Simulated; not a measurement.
# The cost of calculations on CH7NOSi

CH7NOSi has 11 atoms, and is taken here with a charge of +1 and with spin multiplicity 2. A run at the B97M-V/def2-TZVPD level (220 basis functions) finished in 2.0 min, on 2 threads of an Arm Neoverse V2.

Neighbour distances include: Si–O 1.64 Å, C–O 1.43 Å, C–N 1.42 Å, Si–H 1.48 to 1.49 Å. Single points with forces, run with an electronic-structure code. Each run used 2 threads of an Arm Neoverse V2.

| Method | Basis | Energy (hartree) | Wall time | Notes |
| --- | --- | --- | --- | --- |
| LDA | pcseg-2 (222 functions) | −458.98697 | 9.5 s | restricted open-shell |
| B97M-V | def2-TZVPD (220 functions) | −461.41578 | 2.0 min | unrestricted |

No ratio is drawn from the two times, since the runs differ in settings.

The B97M-V/def2-TZVPD run was launched with `dft run in.yaml --threads 2 --pin off --events-out ev --progress --plain --max-ram 4352MiB`.

Times are wall-clock times, each measured once on a host shared with other jobs, which makes it rough. The times of the program are those of a development build of December 2026. Unless noted, its times include a search for a lower state from other starts. The results hold for the settings shown, and need not be converged.
